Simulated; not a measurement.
The cost of calculations on ScCl3

ScCl3 has 4 atoms, and is taken here with a charge of −1 and with spin multiplicity 2. A run at the PBE0-D4/def2-TZVPD level (186 basis functions) took 7.0 s, on 2 threads of an Intel Xeon 6975P-C (Granite Rapids), building on an earlier run. Every run below took under ten seconds.

Neighbour distances: Sc–Cl 2.27 Å. Single points, run with an electronic-structure code. Settings: def2-TZVPD (186 functions); unrestricted; no search from other starts; started from an earlier run. Each run used 2 threads of an Intel Xeon 6975P-C (Granite Rapids).

Method     Energy (hartree)  Wall time
PBE-D4     −2140.88305       3.2 s
r²SCAN-D4  −2141.54756       7.5 s
PBE0-D4    −2141.02542       7.0 s

No ratio to PBE-D4 is drawn for r²SCAN-D4 or PBE0-D4, because of a start from an earlier run. The highest filled level lies above zero in at least one run, where the extra charge is then held only by the finite basis.

The PBE0-D4 run was launched with:
    dft run in.yaml --threads 2 --pin off --events-out ev --progress --plain --max-ram 4352MiB

Times are wall-clock times, each measured once on a host shared with other jobs, which makes it rough. The times of the program are those of a development build of December 2026. Results belong to these settings; their convergence is not shown here.
